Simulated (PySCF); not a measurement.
What BLYP and TPSSh cost for RaH2O

RaH2O has 4 atoms, and is taken here with a charge of +2 and with spin multiplicity 1. A run at the TPSSh level (64 basis functions) needed 3.1 s in PySCF, on 2 threads of an Arm Neoverse V1, building on an earlier run. Every run below took under ten seconds.

Neighbour distances: Ra–O 2.68 Å, O–H 0.98 Å. Single points with forces, run with PySCF 2.14.0. Settings: Ra CRENBL with ECP78, O def2-SVP, H def2-SVP (64 functions); density fitting; started from an earlier run. Each one ran with 2 threads of an Arm Neoverse V1.

Method  Energy (hartree)  HOMO–LUMO gap (eV)  Wall time
BLYP    −99.87638         5.77                1.3 s
r²SCAN  −99.90791         7.41                3.8 s
HF      −99.25963         15.65               0.60 s
TPSSh   −99.93448         7.38                3.1 s

No ratio to BLYP is drawn for r²SCAN or TPSSh, because of a start from an earlier run.

The TPSSh run was launched with:
    OMP_NUM_THREADS=2 python run.py

Times are wall-clock times, each measured once on a host shared with other jobs, which makes it rough. Results belong to these settings; their convergence is not shown here.
